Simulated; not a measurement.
# The cost of calculations on C2H9FSi4

C2H9FSi4 (SMILES C=C[SiH]1[SiH2][SiH2][SiH]1F) has 16 atoms, and is taken here as neutral and with spin multiplicity 1. A run at the CCSD(T)/def2-SVP level (159 basis functions) took 47 s, on 2 threads of an Intel Xeon at 2.7 GHz. Every run below took under a minute.

Neighbour distances include: Si–Si 2.38 to 2.39 Å, Si–F 1.65 Å, Si–C 1.88 Å, C–C 1.34 Å. Single points, computed with an electronic-structure code. Each run used 2 threads of an Intel Xeon at 2.7 GHz.

| Method | Basis | Energy (hartree) | Correlation energy (hartree) | Wall time | Notes |
| --- | --- | --- | --- | --- | --- |
| MP2 | def2-TZVPP (387 functions) | −1337.33680 | −1.04963 | 35 s | 23 frozen orbitals |
| CCSD(T) | def2-SVP (159 functions) | −1336.60998 | −0.94996 | 47 s | 23 frozen orbitals |

No ratio is drawn from the two times, since the runs differ in settings.

Another geometry was used too. Neighbour distances include: Si–Si 2.35 to 2.37 Å, Si–F 1.63 Å, Si–C 1.88 Å, C–C 1.33 Å. Single point, run with an electronic-structure code. Settings: def2-SVP (159 functions); no search from other starts. r²SCAN-D4 took 4.5 s on 2 threads of an Intel Xeon at 2.7 GHz. Result: energy −1338.76104 hartree.

The CCSD(T)/def2-SVP run was launched with `dft run input.yaml --threads 2 --pin off --max-ram 5220MiB --events-out events.jsonl --progress --plain --runs-dir runs`.

Each time is the wall time of a single run on a host shared with other jobs, which makes it rough. The program was a development build of December 2026, and later builds may differ in speed. Unless noted, its times include a search for a lower state from other starts. Results belong to these settings; their convergence is not shown here.
